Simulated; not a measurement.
The cost of calculations on AlSiH4S

AlSiH4S has 7 atoms, and is taken here with a charge of +1 and with spin multiplicity 1. A run at the CCSD(T)/def2-TZVPP level (182 basis functions) needed 30 s, on 2 threads of an Intel Xeon Platinum 8259CL (Cascade Lake). Every run below took under a minute.

Neighbour distances include: Si–S 2.25 Å, Al–S 2.33 Å, S–H 1.35 Å, Si–H 1.51 Å. Single points, run with an electronic-structure code. Settings: def2-TZVPP (182 functions). Each run used 2 threads of an Intel Xeon Platinum 8259CL (Cascade Lake).

Method     Energy (hartree)  Correlation energy (hartree)  HOMO–LUMO gap (eV)  Wall time  Notes
PBE-D4     −931.79341        –                             –                   3.1 s
r²SCAN-D4  −932.16421        –                             –                   6.5 s
B3LYP-D4   −932.32854        –                             –                   4.6 s
PBE0-D4    −931.87603        –                             4.58                4.8 s
ωB97M-V    −932.18757        –                             –                   12 s
CCSD(T)    −930.89323        −0.41562                      –                   30 s       15 frozen orbitals

On like hardware and at like settings, r²SCAN-D4 took about 2.1 times as long as PBE-D4, ωB97M-V about 3.9 times and CCSD(T) about 9.7 times.

The CCSD(T) run was launched with:
    dft run in.yaml --threads 2 --pin off --events-out ev --progress --plain --max-ram 4352MiB

Times are wall-clock times, each measured once on a host shared with other jobs, which makes it rough. The times of the program are those of a development build of December 2026. Unless noted, its times include a search for a lower state from other starts. The results hold for the settings shown, and need not be converged.
